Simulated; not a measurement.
# The cost of calculations on C2H5Si

C2H5Si (SMILES C1C[SiH]1) has 8 atoms, and is taken here as neutral and with spin multiplicity 2. A run at the CCSD(T)/def2-TZVPP level (174 basis functions) needed 89 s, on 2 threads of an Arm Neoverse V2.

Neighbour distances: Si–C 1.85 Å, C–C 1.55 Å, Si–H 1.49 Å, C–H 1.09 Å. Single points, computed with an electronic-structure code. Settings: def2-TZVPP (174 functions); unrestricted. Each one ran with 2 threads of an Arm Neoverse V2.

| Method | Energy (hartree) | Correlation energy (hartree) | Wall time | Notes |
| --- | --- | --- | --- | --- |
| PBE-D4 | −368.40273 | – | 2.9 s |  |
| r²SCAN-D4 | −368.58447 | – | 7.0 s |  |
| B3LYP-D4 | −368.69023 | – | 3.8 s |  |
| PBE0-D4 | −368.44256 | – | 3.9 s |  |
| ωB97M-V | −368.58541 | – | 13 s |  |
| CCSD(T) | −368.02872 | −0.49991 | 89 s | 7 frozen orbitals |

No ratio to PBE-D4 is drawn for the higher levels, because of different settings or searches for a lower state.

The CCSD(T) run was launched with `dft run in.yaml --threads 2 --pin off --events-out ev --progress --plain --max-ram 4352MiB`.

Each time is the wall time of a single run on a host shared with other jobs, which makes it rough. The program was a development build of December 2026, and later builds may differ in speed. Unless noted, its times include a search for a lower state from other starts. Results belong to these settings; their convergence is not shown here.
